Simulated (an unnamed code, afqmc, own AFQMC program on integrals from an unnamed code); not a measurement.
How long does CCSDT(Q) take for SiH3O?

SiH3O has 5 atoms, and is taken here as neutral and with spin multiplicity 2. A run at the CCSDT(Q)/cc-pVDZ level (47 basis functions) finished in 1.7 min in the unnamed code, on 1 thread of an Arm Neoverse N1.

Neighbour distances: Si–H 1.53 to 1.54 Å, O–H 0.96 Å. No bond of normal length joins HO and SiH2, which come within 1.22 Å. The geometry need not be a minimum. Single points, run with the unnamed code. Settings: cc-pVDZ (47 functions). Each run used 1 thread of an Arm Neoverse N1.

Method          Energy (hartree)  Correlation energy (hartree)  Wall time  Notes
PBE             −366.13201        –                             8.5 s      unrestricted
r²SCAN          −366.29317        –                             15 s       unrestricted
HF              −365.38381        –                             2.8 s      unrestricted
B3LYP           −366.38380        –                             3.8 s      unrestricted
HSE06           −366.14386        –                             9.5 s      unrestricted
ωB97M-V         −366.30002        –                             16 s       unrestricted
B2PLYP          −366.16093        –                             10 s       6 frozen orbitals; unrestricted
MP2             −365.66013        −0.27635                      3.5 s      no frozen orbitals; unrestricted; density fitting; also forces
RPA@PBE         −365.84914        −0.50641                      14 s       6 frozen orbitals; unrestricted
SC-NEVPT2(3,3)  −365.66182        –                             6.0 s      frozen core; restricted open-shell
CCSD(T)         −365.70286        −0.33440                      13 s       6 frozen orbitals; restricted open-shell
CCSDT(Q)        −365.70495        −0.33648                      1.7 min    6 frozen orbitals; restricted open-shell

No ratio to PBE is drawn for the higher levels, because of different settings or searches for a lower state. ⟨S²⟩ of the unrestricted determinant reaches 1.13, against 0.75 for a pure spin state. CCSDT(Q) lies 2.09 millihartree below CCSD(T).

The geometry is the same as above. Single point, run with afqmc (an in-house AFQMC program). Settings: cc-pVTZ (106 functions); unrestricted; 13 correlated electrons; integrals made beforehand. AFQMC/CISD (phaseless, with the CISD trial state; statistical error 0.29 millihartree) on one NVIDIA H100 GPU and 2 threads of an AMD EPYC 7R13 (Zen 3). Result: energy −365.82582 hartree.

The CCSDT(Q)/cc-pVDZ run was launched with:
    dft run in.yaml --threads 1 --pin off --events-out ev --progress --plain --max-ram 2393MiB

Times are wall-clock times, each measured once on a shared host, where other jobs can slow it. The times of the unnamed code are those of a development build of December 2026. Unless noted, its times include a search for a lower state from other starts. The results hold for the settings shown, and need not be converged.
